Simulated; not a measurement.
# Timings for AlBH3Br: PBE, CCSD(T) and more

AlBH3Br has 6 atoms, and is taken here as neutral and with spin multiplicity 1. A run at the CCSD(T)/def2-TZVPP level (163 basis functions) needed 60 s, on 2 threads of an Arm Neoverse V1. Every run below took under five minutes.

Neighbour distances include: B–Br 2.04 Å, Al–B 1.97 Å, Br–H 1.51 Å, Al–H 1.59 Å. Single points, computed with an electronic-structure code. Settings: def2-TZVPP (163 functions). Each run used 2 threads of an Arm Neoverse V1.

| Method | Energy (hartree) | Correlation energy (hartree) | HOMO–LUMO gap (eV) | Wall time | Notes |
| --- | --- | --- | --- | --- | --- |
| PBE-D4 | −2842.55535 | – | – | 2.2 s |  |
| r²SCAN-D4 | −2843.05241 | – | – | 6.5 s |  |
| B3LYP-D4 | −2843.17850 | – | – | 6.5 s |  |
| PBE0-D4 | −2842.66514 | – | 2.99 | 8.1 s |  |
| ωB97M-V | −2842.92117 | – | – | 18 s |  |
| CCSD(T) | −2841.14976 | −0.53900 | – | 60 s | 15 frozen orbitals |

With matching settings and hardware, r²SCAN-D4 took about 2.9 times as long as PBE-D4, ωB97M-V about 7.8 times and CCSD(T) about 27 times.

The CCSD(T) run was launched with `dft run in.yaml --threads 2 --pin off --events-out ev --progress --plain --max-ram 4352MiB`.

Times are wall-clock times, each measured once on a shared host, where other jobs can slow it. The program was a development build of December 2026, and later builds may differ in speed. Unless noted, its times include a search for a lower state from other starts. The results hold for the settings shown, and need not be converged.
